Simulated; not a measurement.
# RuAl15O24: results and run times by method

The system is a supercell of composition RuAl15O24 with a charge of −1 per cell. A run at the HSE06 level (40 atoms, 1×1×1 shifted k mesh) took 22 s, on 8 threads of an Arm Neoverse V1, building on an earlier run.

Cell: 40 atoms, edges of 5.181, 10.361 and 10.361 Å, angles of 55.3°, 8.76 Å³ per atom. Single points with forces, computed with an electronic-structure code. Settings: a 1×1×1 shifted k mesh; no spin polarisation. Each run used 8 threads of an Arm Neoverse V1.
- PBE (plane waves to 550 eV with PAW (an earlier set)): 3.3 s; gap 2.68 eV, largest force 0.020 eV/Å
- r²SCAN (plane waves to 500 eV with PAW (an earlier set)): 5.3 s; gap 3.26 eV, largest force 0.173 eV/Å
- HSE06 (plane waves to 420 eV with PAW (an earlier set); started from an earlier run; also populations and analysis of states): 22 s; gap 4.94 eV, largest force 0.184 eV/Å

No ratio to PBE is drawn for r²SCAN or HSE06, since the runs differ in settings.

The HSE06 run was launched with `dft run input.yaml --threads 8 --pin off --max-ram 19783MiB --backend cpu --events-out ev --progress --plain --runs-dir out`.

Times are wall-clock times, each measured once on a shared host, where other jobs can slow it. The program was a development build of December 2026, and later builds may differ in speed. Gaps lie between the cell's highest filled and lowest empty level on the k mesh. The 1×1×1 mesh is coarse, and a denser one would cost more. Results belong to these settings; their convergence is not shown here.
